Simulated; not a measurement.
# Timings for GaNH2F: B3LYP and PBE0

GaNH2F (SMILES [NH-][GaH][F]) has 5 atoms, and is taken here with a charge of −1 and with spin multiplicity 1. A geometry optimisation at the PBE0-D4/def2-TZVPD level (149 basis functions) finished in 72 s, on 1 thread of an Arm Neoverse N1.

Neighbour distances at the start: Ga–F 1.89 Å, Ga–N 1.79 Å, Ga–H 1.60 Å, N–H 1.04 Å. Geometry optimisation, computed with an electronic-structure code. Settings: def2-TZVPD (149 functions). PBE0-D4 took 72 s on 1 thread of an Arm Neoverse N1. Result: energy −2080.36828 hartree.

Neighbour distances at the start: Ga–F 1.86 Å, Ga–N 1.76 Å, Ga–H 1.60 Å, N–H 1.03 Å. Geometry optimisation, computed with an electronic-structure code. Settings: def2-TZVP (122 functions). B3LYP-D4 took 16 s on 2 threads of an Intel Xeon Platinum 8488C (Sapphire Rapids). Result: energy −2080.83678 hartree.

The PBE0-D4/def2-TZVPD run was launched with `dft run input.yaml --threads 1 --pin off --max-ram 2048MiB --backend cpu --events-out ev --progress --plain --runs-dir out`.

Times are wall-clock times, each measured once on a shared host, where other jobs can slow it. The program was a development build of December 2026, and later builds may differ in speed. Unless noted, its times include a search for a lower state from other starts. Results belong to these settings; their convergence is not shown here.
